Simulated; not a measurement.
# CH4BrGeNSi: results and run times by method

CH4BrGeNSi (SMILES N#C[SiH2][GeH2][Br]) has 9 atoms, and is taken here as neutral and with spin multiplicity 1. A run at the CCSD(T)/def2-SVP level (130 basis functions) finished in 26 s, on 2 threads of an Intel Xeon Platinum 8259CL (Cascade Lake). Every run below took under a minute.

Neighbour distances include: Ge–Br 2.32 Å, Ge–Si 2.38 Å, Si–C 1.86 Å, C–N 1.16 Å. Single points, run with an electronic-structure code. Each one ran with 2 threads of an Intel Xeon Platinum 8259CL (Cascade Lake).

| Method | Basis | Energy (hartree) | Correlation energy (hartree) | Wall time | Notes |
| --- | --- | --- | --- | --- | --- |
| MP2 | def2-TZVPP (256 functions) | −5032.44299 | −0.98396 | 12 s | 25 frozen orbitals |
| CCSD(T) | def2-SVP (130 functions) | −5031.55094 | −0.88748 | 26 s | 25 frozen orbitals |

No cost ratio is given, since the runs differ in settings.

Another geometry was used too. Neighbour distances include: Ge–Br 2.30 Å, Ge–Si 2.37 Å, Si–C 1.87 Å, C–N 1.15 Å. Single point, computed with an electronic-structure code. Settings: def2-SVP (130 functions); no search from other starts. r²SCAN-D4 took 2.6 s on 2 threads of an Intel Xeon Platinum 8259CL (Cascade Lake). Result: energy −5035.11187 hartree, HOMO–LUMO gap 5.33 eV.

The CCSD(T)/def2-SVP run was launched with `dft run input.yaml --threads 2 --pin off --max-ram 5220MiB --events-out events.jsonl --progress --plain --runs-dir runs`.

Times are wall-clock times, each measured once on a host shared with other jobs, which makes it rough. The times of the program are those of a development build of December 2026. Unless noted, its times include a search for a lower state from other starts. The results hold for the settings shown, and need not be converged.
